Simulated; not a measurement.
# The cost of calculations on Ti6WSi16

The system is a supercell of composition Ti6WSi16. A run at the r²SCAN level (23 atoms, 5×3×3 k mesh) took 7.4 s, on one NVIDIA H100 GPU and 2 threads of an AMD EPYC 7R13 (Zen 3).

Cell: 23 atoms, edges of 5.950, 9.814 and 9.568 Å, angles of 75.7°, 53.1° and 51.2°, 14.80 Å³ per atom. Single points with forces, computed with an electronic-structure code. Settings: a 5×3×3 k mesh; no spin polarisation. Hardware for each run: one NVIDIA H100 GPU and 2 threads of an AMD EPYC 7R13 (Zen 3).
- LDA (plane waves to 420 eV with PAW (an earlier set)): 5.9 s; no gap, largest force 0.183 eV/Å
- PBEsol (plane waves to 420 eV with PAW (an earlier set)): 4.6 s; no gap, largest force 0.076 eV/Å
- r²SCAN (plane waves to 500 eV with PAW (an earlier set)): 7.4 s; no gap, largest force 0.158 eV/Å

No ratio to LDA is drawn for r²SCAN, since the runs differ in settings.

Times are wall-clock times, each measured once on a host shared with other jobs, which makes it rough. Other jobs may have used the GPU too. The times of the program are those of a development build of December 2026. Results belong to these settings; their convergence is not shown here.
